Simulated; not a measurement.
# The cost of calculations on Sn2Si3

The system is a crystal of composition Sn2Si3. A run at the r²SCAN level (10 atoms, 12×12×2 k mesh) finished in 86 s, on 1 thread of an Arm Neoverse N1.

Cell: 10 atoms, space group P6_3/mmc, edges of 3.800, 3.800 and 17.780 Å, angles of 90°, 90° and 120°, 22.23 Å³ per atom. Single points with forces and stress, computed with an electronic-structure code. Settings: no spin polarisation. Each run used 1 thread of an Arm Neoverse N1.

| Method | Basis | k mesh | Gap (eV) | Pressure (GPa) | Largest force (eV/Å) | Wall time |
| --- | --- | --- | --- | --- | --- | --- |
| PBE | PAW, 420 eV | 6×6×2 | none | 0.0 | 0.116 | 15 s |
| r²SCAN | PAW, 500 eV | 12×12×2 | none | −1.2 | 0.168 | 86 s |

No cost ratio is given, since the runs differ in settings.

The r²SCAN run was launched with `dft run input.yaml --threads 1 --pin off --max-ram 2560MiB --backend cpu --events-out ev --progress --plain --runs-dir out`.

Each time is the wall time of a single run on a shared host, where other jobs can slow it. The times of the program are those of a development build of December 2026. The results hold for the settings shown, and need not be converged.
